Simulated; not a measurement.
# What HF and r²SCAN cost for CH2GeKLiO

CH2GeKLiO has 7 atoms, and is taken here as neutral and with spin multiplicity 1. A run at the r²SCAN-D4/def2-SVP level (103 basis functions) took 2.9 s, on 2 threads of an Arm Neoverse V1.

Neighbour distances include: K–Ge 3.95 Å, Ge–O 1.83 Å, Ge–C 1.89 Å, Li–Ge 2.83 Å. Single points, computed with an electronic-structure code. Each run used 2 threads of an Arm Neoverse V1.
- r²SCAN-D4 (def2-SVP, 103 functions; no search from other starts): 2.9 s; energy −2798.37155 hartree
- HF (STO-3G, 48 functions): 0.30 s; energy −2764.53829 hartree

No ratio is drawn from the two times, since the runs differ in settings.

The r²SCAN-D4/def2-SVP run was launched with `dft run input.yaml --threads 2 --pin off --max-ram 4350MiB --events-out events.jsonl --progress --plain --runs-dir runs`.

Times are wall-clock times, each measured once on a host shared with other jobs, which makes it rough. The times of the program are those of a development build of December 2026. Unless noted, its times include a search for a lower state from other starts. Results belong to these settings; their convergence is not shown here.
